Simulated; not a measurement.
# What r²SCAN and CCSD(T) cost for C4H6FNSi

C4H6FNSi (SMILES Fc1ccn([SiH3])c1) has 13 atoms, and is taken here as neutral and with spin multiplicity 1. A run at the CCSD(T)/def2-SVP level (132 basis functions) took 33 s, on 2 threads of an Arm Neoverse V1. Every run below took under a minute.

Neighbour distances include: Si–N 1.78 Å, C–F 1.34 Å, C–N 1.39 Å, C–C 1.39 to 1.43 Å. Single points, run with an electronic-structure code. Each run used 2 threads of an Arm Neoverse V1.
- MP2 (def2-TZVPP, 312 functions; 11 frozen orbitals): 15 s; energy −599.11034 hartree, correlation energy −1.20838 hartree
- CCSD(T) (def2-SVP, 132 functions; 11 frozen orbitals): 33 s; energy −598.49465 hartree, correlation energy −1.05214 hartree

No cost ratio is given, since the runs differ in settings.

Another geometry was used too. Neighbour distances include: Si–N 1.75 Å, C–F 1.34 Å, C–N 1.37 Å, C–C 1.36 to 1.41 Å. Single point, computed with an electronic-structure code. Settings: def2-SVP (132 functions); no search from other starts. r²SCAN-D4 took 2.6 s on 2 threads of an Arm Neoverse V1. Result: energy −599.59703 hartree, HOMO–LUMO gap 5.12 eV.

The CCSD(T)/def2-SVP run was launched with `dft run input.yaml --threads 2 --pin off --max-ram 5220MiB --events-out events.jsonl --progress --plain --runs-dir runs`.

Times are wall-clock times, each measured once on a host shared with other jobs, which makes it rough. The times of the program are those of a development build of December 2026. Unless noted, its times include a search for a lower state from other starts. The results hold for the settings shown, and need not be converged.
